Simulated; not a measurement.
# What PBE and r²SCAN cost for BaSr3Zr4O12

The system is a crystal of composition BaSr3Zr4O12. A run at the r²SCAN level (20 atoms, 4×3×4 k mesh) needed 94 s, on 1 thread of an Intel Xeon 6975P-C (Granite Rapids). Every run below took under five minutes.

Cell: 20 atoms, space group Pm, edges of 5.911, 8.353 and 5.937 Å, angles of 90°, 14.66 Å³ per atom. Single points with forces, stress, populations and field gradients, computed with an electronic-structure code. Settings: a 4×3×4 k mesh; no spin polarisation. Hardware for each run: 1 thread of an Intel Xeon 6975P-C (Granite Rapids).
- PBE (plane waves to 420 eV with PAW): 51 s; gap 3.54 eV, pressure −2.9 GPa, largest force 0.133 eV/Å
- r²SCAN (plane waves to 500 eV with PAW; also fields on a grid): 94 s; gap 4.04 eV, pressure −5.7 GPa, largest force 0.189 eV/Å

No cost ratio is given, since the runs differ in settings.

The r²SCAN run was launched with `dft run input.yaml --threads 1 --pin off --max-ram 2560MiB --backend cpu --events-out ev --progress --plain --runs-dir out`.

Times are wall-clock times, each measured once on a shared host, where other jobs can slow it. The times of the program are those of a development build of December 2026. Gaps are read on the k mesh, which can miss the band edges. The results hold for the settings shown, and need not be converged.
